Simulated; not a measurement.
# Timings for ZnSiPH2: r²SCAN, CCSD(T) and more

ZnSiPH2 has 5 atoms, and is taken here as neutral and with spin multiplicity 2. A run at the CCSD(T)/def2-SVP level (77 basis functions) took 23 s, on 1 thread of an Arm Neoverse V1.

Neighbour distances include: Zn–P 2.29 Å, Zn–Si 2.86 Å, Si–P 2.06 Å, Zn–H 1.55 Å. Single points, computed with an electronic-structure code. Settings: unrestricted. Each one ran with 1 thread of an Arm Neoverse V1.
- PBE0 (def2-TZVPD, 155 functions; also forces): 18 s; energy −2410.90653 hartree, dipole 0.85 D
- MP2 (def2-TZVPP, 176 functions; 15 frozen orbitals): 26 s; energy −2409.67805 hartree, correlation energy −1.07693 hartree
- CCSD(T) (def2-SVP, 77 functions; 15 frozen orbitals): 23 s; energy −2408.72859 hartree, correlation energy −0.59186 hartree

No ratio to PBE0/def2-TZVPD is drawn for MP2/def2-TZVPP or CCSD(T)/def2-SVP, since the runs differ in settings. ⟨S²⟩ of the unrestricted determinant reaches 1.08, against 0.75 for a pure spin state.

Another geometry was used too. Neighbour distances include: Zn–P 2.29 Å, Zn–Si 2.73 Å, Si–P 2.12 Å, Zn–H 1.53 Å. Single point, run with an electronic-structure code. Settings: def2-SVP (77 functions); unrestricted; no search from other starts. r²SCAN-D4 took 5.4 s on 1 thread of an Arm Neoverse V1. Result: energy −2410.85794 hartree.

The CCSD(T)/def2-SVP run was launched with `dft run input.yaml --threads 1 --pin off --max-ram 2610MiB --events-out events.jsonl --progress --plain --runs-dir runs`.

Each time is the wall time of a single run on a host shared with other jobs, which makes it rough. The times of the program are those of a development build of December 2026. Unless noted, its times include a search for a lower state from other starts. Results belong to these settings; their convergence is not shown here.
